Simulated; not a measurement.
# C3H2OZn: results and run times by method

C3H2OZn (SMILES O=CC#[C][ZnH]) has 7 atoms, and is taken here as neutral and with spin multiplicity 3, which need not be its ground state. A run at the PBE0/def2-TZVPD level (220 basis functions) finished in 76 s, on 1 thread of an Intel Xeon at 2.5 GHz (Skylake/Cascade Lake).

Neighbour distances include: Zn–C 1.90 Å, C–O 1.21 Å, C–C 1.23 to 1.45 Å, Zn–H 1.53 Å. Single point, computed with an electronic-structure code. Settings: def2-TZVPD (220 functions); unrestricted. PBE0 took 76 s on 1 thread of an Intel Xeon at 2.5 GHz (Skylake/Cascade Lake). Result: energy −1969.54176 hartree.

Another geometry was used too. Neighbour distances include: Zn–C 1.93 Å, C–O 1.20 Å, C–C 1.21 to 1.43 Å, Zn–H 1.49 Å. Single point, run with an electronic-structure code. Settings: def2-SVP (97 functions); unrestricted; no search from other starts. r²SCAN-D4 took 8.1 s on 1 thread of an Intel Xeon at 2.5 GHz (Skylake/Cascade Lake). Result: energy −1969.41479 hartree.

The PBE0/def2-TZVPD run was launched with `dft run input.yaml --threads 1 --pin off --max-ram 2610MiB --events-out events.jsonl --progress --plain --runs-dir runs`.

Each time is the wall time of a single run on a shared host, where other jobs can slow it. The program was a development build of December 2026, and later builds may differ in speed. Unless noted, its times include a search for a lower state from other starts. The results hold for the settings shown, and need not be converged.
